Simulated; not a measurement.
# C2H5BO at 6 levels of theory: results, times and hardware

C2H5BO has 9 atoms, and is taken here as neutral and with spin multiplicity 1. A run at the CCSD(T)/def2-TZVPP level (194 basis functions) needed 63 s, on 2 threads of an Intel Xeon Platinum 8259CL (Cascade Lake). Every run below took under five minutes.

Neighbour distances include: B–O 1.34 Å, C–C 1.28 Å, O–H 0.98 Å, C–H 1.09 Å. No bond of normal length joins BH3O and C2H2, which come within 1.99 Å. Single points, computed with an electronic-structure code. Settings: def2-TZVPP (194 functions). Hardware for each run: 2 threads of an Intel Xeon Platinum 8259CL (Cascade Lake).

| Method | Energy (hartree) | Correlation energy (hartree) | HOMO–LUMO gap (eV) | Wall time | Notes |
| --- | --- | --- | --- | --- | --- |
| PBE-D4 | −179.01511 | – | – | 2.3 s |  |
| r²SCAN-D4 | −179.13903 | – | – | 3.1 s |  |
| B3LYP-D4 | −179.27319 | – | – | 3.7 s |  |
| PBE0-D4 | −179.02870 | – | 4.73 | 3.5 s |  |
| ωB97M-V | −179.17574 | – | – | 8.5 s |  |
| CCSD(T) | −178.87994 | −0.70647 | – | 63 s | 4 frozen orbitals |

With matching settings and hardware, r²SCAN-D4 took about 1.4 times as long as PBE-D4, ωB97M-V about 3.8 times and CCSD(T) about 28 times.

The CCSD(T) run was launched with `dft run in.yaml --threads 2 --pin off --events-out ev --progress --plain --max-ram 4352MiB`.

Times are wall-clock times, each measured once on a shared host, where other jobs can slow it. The program was a development build of December 2026, and later builds may differ in speed. Unless noted, its times include a search for a lower state from other starts. The results hold for the settings shown, and need not be converged.
